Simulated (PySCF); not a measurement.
# Timings for DyH4: revPBE and TPSSh

DyH4 has 5 atoms, and is taken here with a charge of −1 and with spin multiplicity 1. A run at the TPSSh level (53 basis functions) needed 2.1 s in PySCF, on 2 threads of an Arm Neoverse V1, building on an earlier run.

Neighbour distances: Dy–H 2.09 Å. Single points with forces, computed with PySCF 2.14.0. Settings: Dy lcecp-1-SVP with ECP55, H def2-SVP (53 functions); density fitting; 9 f electrons in the core, outside the multiplicity; started from an earlier run. Each one ran with 2 threads of an Arm Neoverse V1.

| Method | Energy (hartree) | HOMO–LUMO gap (eV) | Wall time |
| --- | --- | --- | --- |
| revPBE | −39.47535 | 4.20 | 1.6 s |
| TPSSh | −39.45003 | 5.33 | 2.1 s |

No cost ratio is given, because of a start from an earlier run.

The TPSSh run was launched with `OMP_NUM_THREADS=2 python run.py`.

Each time is the wall time of a single run on a host shared with other jobs, which makes it rough. The results hold for the settings shown, and need not be converged.
